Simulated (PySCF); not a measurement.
# C2H6FNSi at 5 levels of theory: results, times and hardware

C2H6FNSi (SMILES C=C[SiH](N)F) has 11 atoms, and is taken here as neutral and with spin multiplicity 1. An NMR calculation at the B3LYP/pcSseg-2 level (271 basis functions) finished in 26 s in PySCF, on 1 thread of an Arm Neoverse V1.

Neighbour distances include: Si–F 1.64 Å, Si–N 1.71 Å, Si–C 1.86 Å, C–C 1.34 Å. NMR calculations, computed with PySCF 2.14.0 (with in-house routines). Settings: pcSseg-2 (271 functions); density fitting. Each run used 1 thread of an Arm Neoverse V1.

| Method | Mean C shielding (ppm) | Mean H shielding (ppm) | HOMO–LUMO gap (eV) | Wall time |
| --- | --- | --- | --- | --- |
| KT3 | 45.7 | 26.97 | 4.97 | 39 s |
| PBE | 32.1 | 26.62 | 4.85 | 38 s |
| B3LYP | 31.3 | 26.94 | 6.80 | 26 s |
| BHandHLYP | 35.8 | 27.02 | 9.39 | 25 s |
| PBE0 | 35.6 | 26.71 | 7.28 | 26 s |

At the same numerical settings on the same kind of machine, PBE0 took about 0.69 times as long as PBE. A ratio under one can come from fewer iterations or a quieter host.

Times are wall-clock times, each measured once on a shared host, where other jobs can slow it. Results belong to these settings; their convergence is not shown here.
